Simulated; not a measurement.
C12H9NO2Te: results and run times by method

C12H9NO2Te has 25 atoms, and is taken here with a charge of −1 and with spin multiplicity 2. A run at the RPA@PBE/def2-SVP level (281 basis functions) finished in 62 s, on 8 threads of an Arm Neoverse V2. Every run below took under five minutes.

Neighbour distances include: C–Te 2.10 to 2.11 Å, C–O 1.34 to 1.42 Å, C–N 1.32 to 1.33 Å, C–C 1.34 to 1.49 Å. Single point, run with an electronic-structure code. Settings: def2-SVP (281 functions); unrestricted; core potential. RPA@PBE (19 frozen orbitals) took 62 s on 8 threads of an Arm Neoverse V2. Result: energy −933.44248 hartree, correlation energy −3.39418 hartree.

Another geometry was used too. Neighbour distances include: C–Te 2.11 to 2.13 Å, C–O 1.34 to 1.45 Å, C–N 1.33 to 1.35 Å, C–C 1.37 to 1.49 Å. Single point, run with an electronic-structure code. Settings: def2-SVP (281 functions); unrestricted; no search from other starts; core potential. PBE0 took 13 s on 8 threads of an Intel Xeon Platinum 8375C (Ice Lake). Result: energy −934.60537 hartree.

The RPA@PBE run was launched with:
    dft run input.yaml --threads 8 --pin off --max-ram 17400MiB --events-out events.jsonl --progress --plain --runs-dir runs

Each time is the wall time of a single run on a host shared with other jobs, which makes it rough. The times of the program are those of a development build of December 2026. Unless noted, its times include a search for a lower state from other starts. The results hold for the settings shown, and need not be converged.
